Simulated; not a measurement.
# The cost of calculations on C3H5Cl2Ga

C3H5Cl2Ga (SMILES [Cl][GaH-]1[CH2][CH+][CH-][Cl+]1) has 11 atoms, and is taken here as neutral and with spin multiplicity 1. A run at the r²SCAN-D4/def2-SVP level (135 basis functions) finished in 1.1 s, on 2 threads of an AMD EPYC 9R45 (Zen 5). Every run below took under ten seconds.

Neighbour distances include: Ga–Cl 2.09 to 2.46 Å, Ga–C 2.08 Å, C–Cl 1.73 Å, C–C 1.33 to 1.48 Å. Single points, run with an electronic-structure code. Each run used 2 threads of an AMD EPYC 9R45 (Zen 5).
- r²SCAN-D4 (def2-SVP, 135 functions; no search from other starts): 1.1 s; energy −2961.85850 hartree, HOMO–LUMO gap 4.85 eV
- HF (STO-3G, 56 functions): 0.20 s; energy −2925.19728 hartree

No cost ratio is given, since the runs differ in settings.

The r²SCAN-D4/def2-SVP run was launched with `dft run input.yaml --threads 2 --pin off --max-ram 6090MiB --events-out events.jsonl --progress --plain --runs-dir runs`.

Each time is the wall time of a single run on a shared host, where other jobs can slow it. The times of the program are those of a development build of December 2026. Unless noted, its times include a search for a lower state from other starts. Results belong to these settings; their convergence is not shown here.
